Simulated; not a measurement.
# Ba2Cd at 2 levels of theory: results, times and hardware

The system is a crystal of composition Ba2Cd. A run at the r²SCAN level (3 atoms, 8×8×4 k mesh) took 21 s, on 1 thread of an Arm Neoverse V1.

Starting cell: 3 atoms, space group P4/mmm, edges of 5.966, 5.966 and 4.085 Å, angles of 90°, 48.46 Å³ per atom. Relaxation of cell and atoms, computed with an electronic-structure code. Settings: plane waves to 420 eV with PAW; a 6×6×10 k mesh; no spin polarisation. PBE took 58 s on 1 thread of an Arm Neoverse V1. Result: relaxed volume 49.84 Å³/atom, no gap.

Another cell: 3 atoms, space group P4/mmm, edges of 4.200, 4.200 and 8.610 Å, angles of 90°, 50.63 Å³ per atom. Single point with forces and stress, run with an electronic-structure code. Settings: plane waves to 500 eV with PAW; an 8×8×4 k mesh; no spin polarisation. r²SCAN took 21 s on 1 thread of an Arm Neoverse V1. Result: no gap, pressure −0.2 GPa, largest force 0.024 eV/Å.

The r²SCAN run was launched with `dft run input.yaml --threads 1 --pin off --max-ram 2560MiB --backend cpu --events-out ev --progress --plain --runs-dir out`.

Times are wall-clock times, each measured once on a shared host, where other jobs can slow it. The times of the program are those of a development build of December 2026. The results hold for the settings shown, and need not be converged.
